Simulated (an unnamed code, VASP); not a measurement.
# How long does r²SCAN take for Tl2P4Te?

The system is a crystal of composition Tl2P4Te. A relaxation of cell and atoms at the r²SCAN+rVV10 level (7 atoms, 8×8×8 k mesh) took 76 s in the unnamed code, on 4 threads of an Arm Neoverse V1.

Starting cell: 7 atoms, space group R-3m, edges of 12.020 Å, angles of 18.4°, 21.66 Å³ per atom. Relaxation of cell and atoms, run with the unnamed code. Settings: plane waves to 500 eV with PAW; an 8×8×8 k mesh; no spin polarisation. r²SCAN+rVV10 took 76 s on 4 threads of an Arm Neoverse V1. Result: relaxed volume 22.32 Å³/atom, no gap.

The cell is the same as at the start above. Single point with forces, stress and fields on a grid, computed with VASP 6.6.1. Settings: plane waves to 500 eV with PAW (P, Te, Tl_d); a 6×6×6 k mesh; no spin polarisation; PBEsol. Result: no gap, pressure 0.0 GPa.

The r²SCAN+rVV10 run was launched with `dft run input.yaml --threads 4 --pin off --max-ram 4608MiB --backend cpu --events-out ev --progress --plain --runs-dir out`.

Each time is the wall time of a single run on a host shared with other jobs, which makes it rough. The times of the unnamed code are those of a development build of December 2026. Results belong to these settings; their convergence is not shown here.
